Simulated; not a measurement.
# SiNHO: results and run times by method

SiNHO has 4 atoms, and is taken here as neutral and with spin multiplicity 1. A run at the CCSD(T)/def2-QZVPP level (214 basis functions) needed 11 min, on 1 thread of an Arm Neoverse V2.

Neighbour distances: Si–O 1.51 Å, Si–N 1.56 Å, N–H 1.00 Å. Single points, computed with an electronic-structure code.

| Method | Basis | Energy (hartree) | Correlation energy (hartree) | HOMO–LUMO gap (eV) | Wall time | Hardware | Notes |
| --- | --- | --- | --- | --- | --- | --- | --- |
| PBE | cc-pVDZ (51 functions) | −419.74422 | – | 3.58 | 0.66 s | 1 thread, Arm Neoverse V1 |  |
| B97M-V | cc-pVDZ (51 functions) | −419.92246 | – | – | 3.5 s | 1 thread, Arm Neoverse V1 |  |
| r²SCAN | cc-pVDZ (51 functions) | −419.93805 | – | – | 1.8 s | 1 thread, Arm Neoverse V1 |  |
| HF | cc-pVDZ (51 functions) | −418.76942 | – | – | 0.66 s | 1 thread, Arm Neoverse V1 | unrestricted |
| B3LYP | cc-pVDZ (51 functions) | −420.04247 | – | – | 0.90 s | 1 thread, Arm Neoverse V1 |  |
| PBE0 | cc-pVDZ (51 functions) | −419.75838 | – | 5.92 | 0.87 s | 1 thread, Arm Neoverse V1 |  |
| ωB97M-V | cc-pVDZ (51 functions) | −419.97347 | – | 10.26 | 3.9 s | 1 thread, Arm Neoverse V1 |  |
| PBE-QIDH | cc-pVDZ (51 functions) | −419.61653 | – | – | 1.4 s | 1 thread, Arm Neoverse V1 | 7 frozen orbitals |
| MP2 | def2-SVP (51 functions) | −419.01894 | −0.44694 | – | 1.0 s | 1 thread, Arm Neoverse V1 | 7 frozen orbitals; unrestricted; also forces |
| RPA@PBE | cc-pVDZ (51 functions) | −419.40867 | −0.67798 | – | 1.4 s | 1 thread, Arm Neoverse V1 | 7 frozen orbitals |
| CCSD(T) | cc-pVDZ (51 functions) | −419.24079 | −0.47137 | – | 0.91 s | 1 thread, Arm Neoverse V1 | 7 frozen orbitals |
| CCSD(T) | def2-TZVPP (118 functions) | −419.43559 | −0.58073 | – | 8.0 s | 1 × NVIDIA H100 + 2 threads, AMD EPYC 7R13 (Zen 3) | 7 frozen orbitals |
| CCSD(T) | def2-QZVPP (214 functions) | −419.49040 | −0.61988 | – | 11 min | 1 thread, Arm Neoverse V2 | 7 frozen orbitals |
| BCCD(T) | cc-pVDZ (51 functions) | −419.24114 | −0.47172 | – | 1.1 s | 1 thread, Arm Neoverse V1 | 7 frozen orbitals |
| CCSDT(Q) | cc-pVDZ (51 functions) | −419.24445 | −0.47503 | – | 60 s | 1 thread, Arm Neoverse V1 | 7 frozen orbitals |

With matching settings and hardware, RPA@PBE/cc-pVDZ took about 0.41 times as long as B97M-V/cc-pVDZ, BCCD(T)/cc-pVDZ about 0.31 times and CCSDT(Q)/cc-pVDZ about 17 times. A ratio under one can come from fewer iterations or a quieter host. No ratio to B97M-V/cc-pVDZ is drawn for some of the others, because of different hardware or settings or a very short run. CCSDT(Q)/cc-pVDZ lies 3.66 millihartree below CCSD(T)/cc-pVDZ.

The CCSD(T)/def2-QZVPP run was launched with `dft run in.yaml --threads 1 --pin off --events-out ev --progress --plain --max-ram 2393MiB`.

Times are wall-clock times, each measured once on a host shared with other jobs, which makes it rough. Other jobs may have used the GPU too. The program was a development build of December 2026, and later builds may differ in speed. Unless noted, its times include a search for a lower state from other starts. The results hold for the settings shown, and need not be converged.
